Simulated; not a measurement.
# How long does B97 take for CH2S2?

CH2S2 (SMILES C1SS1) has 5 atoms, and is taken here as neutral and with spin multiplicity 3, which need not be its ground state. A run at the B97/def2-SVPD level (90 basis functions) finished in 4.1 s, on 2 threads of an Arm Neoverse V1. Every run below took under ten seconds.

Neighbour distances: S–S 2.07 Å, C–S 1.78 Å, C–H 1.08 Å. Single point, computed with an electronic-structure code. Settings: def2-SVPD (90 functions); unrestricted; density fitting. B97 took 4.1 s on 2 threads of an Arm Neoverse V1. Result: energy −835.19186 hartree.

Another geometry was used too. Neighbour distances: S–S 2.05 Å, C–S 1.79 Å, C–H 1.08 Å. Single point, run with an electronic-structure code. Settings: def2-SVP (60 functions); unrestricted; no search from other starts. r²SCAN-D4 took 1.5 s on 2 threads of an Arm Neoverse V1. Result: energy −835.21880 hartree.

The B97/def2-SVPD run was launched with `dft run in.yaml --threads 2 --pin off --events-out ev --progress --plain --max-ram 4352MiB`.

Times are wall-clock times, each measured once on a host shared with other jobs, which makes it rough. The times of the program are those of a development build of December 2026. Unless noted, its times include a search for a lower state from other starts. The results hold for the settings shown, and need not be converged.
